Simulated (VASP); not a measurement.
TaCrO3 at 2 levels of theory: results, times and hardware

The system is a crystal of composition TaCrO3. A run at the HSE06 level (5 atoms, 3×3×3 k mesh) needed 10 min in VASP, with 1 MPI rank on an AMD EPYC 7R13 (Zen 3).

Cell: 5 atoms, space group Pm-3m, edges of 3.546 Å, angles of 90°, 8.91 Å³ per atom. Single point with populations and fields on a grid, run with VASP 6.6.1. Settings: plane waves to 520 eV with PAW (Cr_pv, O, Ta_pv); a 3×3×3 k mesh; spin-polarised. HSE06 took 10 min with 1 MPI rank on an AMD EPYC 7R13 (Zen 3). Result: gap 0.27 eV, pressure 146.1 GPa, net moment 5.00 μB.

The time of HSE06 includes a first step with PBE, which took 18 s.

Another cell: 5 atoms, space group Pm-3m, edges of 3.608 Å, angles of 90°, 9.39 Å³ per atom. Single point, computed with VASP 6.6.1. Settings: plane waves to 520 eV with PAW (Cr_pv, O, Ta_pv); a 9×9×9 k mesh; no spin polarisation. PBE took 54 s with 1 MPI rank on an Intel Xeon Platinum 8259CL (Cascade Lake). Result: no gap, pressure 21.2 GPa.

Each step of the HSE06 run was launched with:
    mpirun -np 1 vasp_std > vasp.out

Times are wall-clock times, each measured once on a host shared with other jobs, which makes it rough. Gaps are read on the k mesh, which can miss the band edges. Results belong to these settings; their convergence is not shown here.
